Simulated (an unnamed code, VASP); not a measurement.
The cost of calculations on CdGeAs2

The system is a crystal of composition CdGeAs2. A run at the HSE06 level (4 atoms, 6×6×2 k mesh) needed 57 min in VASP, with 1 MPI rank on an Intel Xeon.

Cell: 4 atoms, space group P3m1, edges of 4.154, 4.154 and 6.930 Å, angles of 90°, 90° and 120°, 25.89 Å³ per atom. Single points with forces and stress, run with VASP 6.6.1. Settings: no spin polarisation. Each one ran with 1 MPI rank on an Intel Xeon.

Method  Basis                       k mesh  Gap (eV)  Pressure (GPa)  Largest force (eV/Å)  Wall time  Notes
PBE     PAW (As, Cd, Ge_d), 500 eV  6×6×2   none      2.3             0.293                 27 s
r²SCAN  PAW (As, Cd, Ge_d), 550 eV  6×6×4   none      0.1             0.029                 2.5 min    also fields on a grid
HSE06   PAW (As, Cd, Ge_d), 410 eV  6×6×2   none      −0.1            0.257                 57 min     also fields on a grid

No ratio to PBE is drawn for r²SCAN or HSE06, since the runs differ in settings. The times of r²SCAN and HSE06 include a first step with PBE, which took 48 s and 18 s.

The cell is the same as above. Single points with forces and stress, computed with the unnamed code. Settings: no spin polarisation. Hardware for each run: 2 threads of an Intel Xeon at 2.5 GHz (Skylake/Cascade Lake).

Method  Basis        k mesh   Gap (eV)  Pressure (GPa)  Largest force (eV/Å)  Notes
PBE     PAW, 420 eV  12×12×4  none      2.2             0.209                 also bands on a path
r²SCAN  PAW, 500 eV  12×12×4  none      0.1             0.052                 also bands on a path
HSE06   PAW, 420 eV  6×6×4    none      0.2             0.104

No ratio to PBE is drawn for r²SCAN or HSE06, since the runs differ in settings.

Starting cell: 4 atoms, space group P3m1, edges of 4.211, 4.211 and 6.998 Å, angles of 90°, 90° and 120°, 26.86 Å³ per atom. Relaxation of cell and atoms, run with VASP 6.6.1. Settings: plane waves to 550 eV with PAW (As, Cd, Ge_d); a 6×6×4 k mesh; no spin polarisation. r²SCAN took 20 min with 1 MPI rank on an Intel Xeon. Result: relaxed volume 25.94 Å³/atom, no gap.

The time of r²SCAN includes a first relaxation with PBE, which took 2.1 min.

Each step of the HSE06 (VASP) run was launched with:
    mpirun -np 1 vasp_std > vasp.out

Each time is the wall time of a single run on a shared host, where other jobs can slow it. The unnamed code was a development build of December 2026. The 6×6×2 mesh is coarse, and a denser one would cost more. The results hold for the settings shown, and need not be converged.
